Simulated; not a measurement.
Timings for AgAl47N48: PBEsol and HSE06

The system is a supercell of composition AgAl47N48 with a charge of −1 per cell. A run at the HSE06 level (96 atoms, 1×1×1 shifted k mesh) took 27 min, on 7 threads of an Arm Neoverse V2.

Cell: 96 atoms, edges of 9.341, 10.787 and 9.967 Å, angles of 90°, 10.46 Å³ per atom. Single point with forces, populations and analysis of states, run with an electronic-structure code. Settings: plane waves to 420 eV with PAW; a 1×1×1 shifted k mesh; spin-polarised; symmetry off. HSE06 took 27 min on 7 threads of an Arm Neoverse V2. Result: gap 1.05 eV, largest force 0.260 eV/Å, net moment 1.00 μB.

Starting cell: 96 atoms, edges of 9.341, 10.787 and 9.967 Å, angles of 90°, 10.46 Å³ per atom. Its atoms' positions may differ from those above. Relaxation of the atoms, run with an electronic-structure code. Further output: populations. Settings: plane waves to 420 eV with PAW; a 1×1×1 shifted k mesh; no spin polarisation; symmetry off. PBEsol took 12 s on one NVIDIA H100 GPU and 4 threads of an AMD EPYC 7R13 (Zen 3). Result: no gap.

The HSE06 run was launched with:
    dft run in.yaml --threads 7 --pin off --max-ram 13300MiB --runs-dir r --events-out ev --progress --plain

Times are wall-clock times, each measured once on a host shared with other jobs, which makes it rough. Other jobs may have used the GPU too. The program was a development build of December 2026, and later builds may differ in speed. With spin, its times can include a search for a lower state. Gaps lie between the cell's highest filled and lowest empty level on the k mesh. The 1×1×1 mesh is coarse, and a denser one would cost more. The results hold for the settings shown, and need not be converged.
